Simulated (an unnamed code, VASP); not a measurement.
# What PBE and G₀W₀@PBE cost for CsI

The system is a crystal of composition CsI. A run at the G₀W₀@PBE level (2 atoms, 4×4×4 k mesh) finished in 32 s in the unnamed code, on one NVIDIA H100 GPU and 2 threads of an AMD EPYC 7R13 (Zen 3).

Cell: 2 atoms, space group Fm-3m, edges of 5.505 Å, angles of 60°, 58.99 Å³ per atom. Single points, computed with the unnamed code. Settings: no spin polarisation.

| Method | Basis | k mesh | Gap (eV) | Pressure (GPa) | Wall time | Hardware | Notes |
| --- | --- | --- | --- | --- | --- | --- | --- |
| PBE | PAW, 420 eV | 6×6×6 | 3.93 | 0.2 | 1.7 s | 2 threads, AMD EPYC 7R13 (Zen 3) | also forces, stress and bands on a path |
| r²SCAN | PAW, 500 eV | 4×4×4 | 4.48 | 0.0 | 4.4 s | 4 threads, Intel Xeon at 2.5 GHz (Skylake/Cascade Lake) | also forces, stress and fields on a grid |
| HF | PAW, 420 eV | 4×4×4 | 10.56 | 1.6 | 45 s | 1 × NVIDIA H100 + 2 threads, AMD EPYC 7R13 (Zen 3) | also forces, stress and bands on a path |
| HSE06 | PAW, 420 eV | 4×4×4 | 4.89 | 0.1 | 40 s | 1 × NVIDIA H100 + 2 threads, AMD EPYC 7R13 (Zen 3) | also forces, stress and bands on a path |
| PBE0 | PAW, 420 eV | 4×4×4 | 5.59 | 0.1 | 41 s | 1 × NVIDIA H100 + 2 threads, AMD EPYC 7R13 (Zen 3) | also forces, stress and bands on a path |
| G₀W₀@LDA | PAW, 420 eV | 4×4×4 | 5.85 | – | 4.7 min | 2 threads, Arm Neoverse N1 | 443 empty bands; screening to 140 eV; contour deformation |
| G₀W₀@PBE | PAW, 420 eV | 4×4×4 | 6.09 | – | 32 s | 1 × NVIDIA H100 + 2 threads, AMD EPYC 7R13 (Zen 3) | 874 empty bands; screening to 220 eV; contour deformation |
| G₀W₀@r²SCAN | PAW, 500 eV | 4×4×4 | 6.40 | – | 46 s | 1 × NVIDIA H100 + 4 threads, AMD EPYC 7R13 (Zen 3) | 1605 empty bands; screening to 300 eV; contour deformation |

No ratio to PBE is drawn for the higher levels, since the runs differ in hardware and settings. The 5.85 eV of G₀W₀@LDA is a quasiparticle gap; its starting point has 3.56 eV.

The starting cell is the same as above. Relaxation of cell and atoms, computed with VASP 6.6.1. Settings: plane waves to 500 eV with PAW (Cs_sv, I); a 4×4×4 k mesh; no spin polarisation. HSE06 result: relaxed volume 59.68 Å³/atom, gap 4.85 eV.

HSE06 includes a first relaxation with PBE.

Starting cell: 2 atoms, space group Fm-3m, edges of 5.554 Å, angles of 60°, 60.58 Å³ per atom. Relaxations of cell and atoms, run with the unnamed code. Settings: a 6×6×6 k mesh; no spin polarisation. Each run used 2 threads of an AMD EPYC 7R13 (Zen 3).

| Method | Basis | Relaxed volume (Å³/atom) | Gap (eV) | Wall time |
| --- | --- | --- | --- | --- |
| PBEsol | PAW, 420 eV | 55.70 | 3.91 | 3.3 s |
| r²SCAN | PAW, 500 eV | 58.99 | 4.48 | 7.2 s |

No ratio is drawn from the two times, since the runs differ in settings.

The r²SCAN (relaxation) run was launched with `dft run input.yaml --threads 2 --pin off --max-ram 20275MiB --backend cpu --events-out ev --progress --plain --runs-dir out`.

Times are wall-clock times, each measured once on a host shared with other jobs, which makes it rough. Other jobs may have used the GPU too. The unnamed code was a development build of December 2026, and later builds may differ in speed. Gaps are read on the k mesh, which can miss the band edges. Results belong to these settings; their convergence is not shown here.
